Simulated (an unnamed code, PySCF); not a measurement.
# How long does PBE0 take for C3H10GeSi?

C3H10GeSi (SMILES [GeH3][SiH2]C1CC1) has 15 atoms, and is taken here as neutral and with spin multiplicity 1. A TDDFT calculation at the PBE0/def2-SVPD level (202 basis functions) finished in 23 s in PySCF, on 1 thread of an Arm Neoverse V2.

Neighbour distances include: Ge–Si 2.34 Å, Si–C 1.88 Å, C–C 1.49 to 1.50 Å, Ge–H 1.50 Å. Single points, run with the unnamed code. Each run used 4 threads of an Arm Neoverse V1.

| Method | Basis | Energy (hartree) | Notes |
| --- | --- | --- | --- |
| r²SCAN-D4 | def2-SVP (142 functions) | −2486.24785 | no search from other starts |
| HF | STO-3G (52 functions) | −2455.40762 |  |

Neighbour distances include: Ge–Si 2.34 Å, Si–C 1.88 Å, C–C 1.49 to 1.50 Å, Ge–H 1.50 Å. TDDFT calculation with polarisability, computed with PySCF 2.14.0 (with in-house routines). Settings: def2-SVPD (202 functions); density fitting. PBE0 (6 singlets and 2 triplets) took 23 s on 1 thread of an Arm Neoverse V2. Result: lowest singlet excitation 7.20 eV, HOMO–LUMO gap 8.42 eV.

The r²SCAN-D4/def2-SVP run was launched with `dft run input.yaml --threads 4 --pin off --max-ram 7830MiB --events-out events.jsonl --progress --plain --runs-dir runs`.

Each time is the wall time of a single run on a shared host, where other jobs can slow it. The unnamed code was a development build of December 2026. Results belong to these settings; their convergence is not shown here.
